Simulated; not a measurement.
# The cost of calculations on In3GaN4

The system is a periodic cell of composition In3GaN4. A run at the HSE06 level (64 atoms, 1×1×1 shifted k mesh) took 29 s, on one NVIDIA GB300 GPU and 8 threads of an Arm Neoverse V2. Every run below took under a minute.

Cell: 64 atoms, space group P1, edges of 9.723 Å, angles of 90°, 14.36 Å³ per atom. Single point with forces, populations and analysis of states, run with an electronic-structure code. Settings: plane waves to 420 eV with PAW; a 1×1×1 shifted k mesh; no spin polarisation; symmetry off. HSE06 took 29 s on one NVIDIA GB300 GPU and 8 threads of an Arm Neoverse V2. Result: gap 2.40 eV, largest force 0.113 eV/Å.

Starting cell: 64 atoms, space group P1, edges of 9.729 Å, angles of 90°, 14.39 Å³ per atom. Relaxation of the atoms and part of the cell, computed with an electronic-structure code. Further output: populations. Settings: plane waves to 420 eV with PAW; a 1×1×1 shifted k mesh; no spin polarisation; symmetry off. PBEsol took 8.5 s on one NVIDIA GB300 GPU and 8 threads of an Arm Neoverse V2. Result: relaxed volume 14.36 Å³/atom, gap 1.41 eV.

The HSE06 run was launched with `dft run in.yaml --threads 8 --pin off --max-ram 118750MiB --runs-dir r --events-out ev --progress --plain --backend cuda --devices 0,`.

Each time is the wall time of a single run on a host shared with other jobs, which makes it rough. Other jobs may have used the GPU too. The times of the program are those of a development build of December 2026. Gaps are read on the k mesh, which can miss the band edges. The results hold for the settings shown, and need not be converged.
